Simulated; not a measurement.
# What r²SCAN and CCSD(T) cost for GaSiOF2

GaSiOF2 (SMILES F[Si][O][Ga][F]) has 5 atoms, and is taken here as neutral and with spin multiplicity 2. A run at the CCSD(T)/def2-SVP level (92 basis functions) needed 21 s, on 2 threads of an Intel Xeon Platinum 8488C (Sapphire Rapids). Every run below took under a minute.

Neighbour distances: Ga–F 1.77 Å, Ga–O 1.85 Å, Si–F 1.66 Å, Si–O 1.65 Å. Single points, computed with an electronic-structure code. Settings: unrestricted. Hardware for each run: 2 threads of an Intel Xeon Platinum 8488C (Sapphire Rapids).
- PBE0 (def2-TZVPD, 217 functions; also forces): 14 s; energy −2488.87480 hartree, dipole 2.25 D
- MP2 (def2-TZVPP, 183 functions; 17 frozen orbitals): 16 s; energy −2487.22748 hartree, correlation energy −1.02802 hartree
- CCSD(T) (def2-SVP, 92 functions; 17 frozen orbitals): 21 s; energy −2486.33114 hartree, correlation energy −0.84331 hartree

No ratio to PBE0/def2-TZVPD is drawn for MP2/def2-TZVPP or CCSD(T)/def2-SVP, since the runs differ in settings.

Another geometry was used too. Neighbour distances: Ga–F 1.83 Å, Ga–O 1.98 Å, Si–F 1.62 Å, Si–O 1.54 Å. Single point, run with an electronic-structure code. Settings: def2-SVP (92 functions); unrestricted; no search from other starts. r²SCAN-D4 took 2.3 s on 2 threads of an Intel Xeon Platinum 8488C (Sapphire Rapids). Result: energy −2488.65117 hartree.

The CCSD(T)/def2-SVP run was launched with `dft run input.yaml --threads 2 --pin off --max-ram 4350MiB --events-out events.jsonl --progress --plain --runs-dir runs`.

Each time is the wall time of a single run on a shared host, where other jobs can slow it. The program was a development build of December 2026, and later builds may differ in speed. Unless noted, its times include a search for a lower state from other starts. The results hold for the settings shown, and need not be converged.
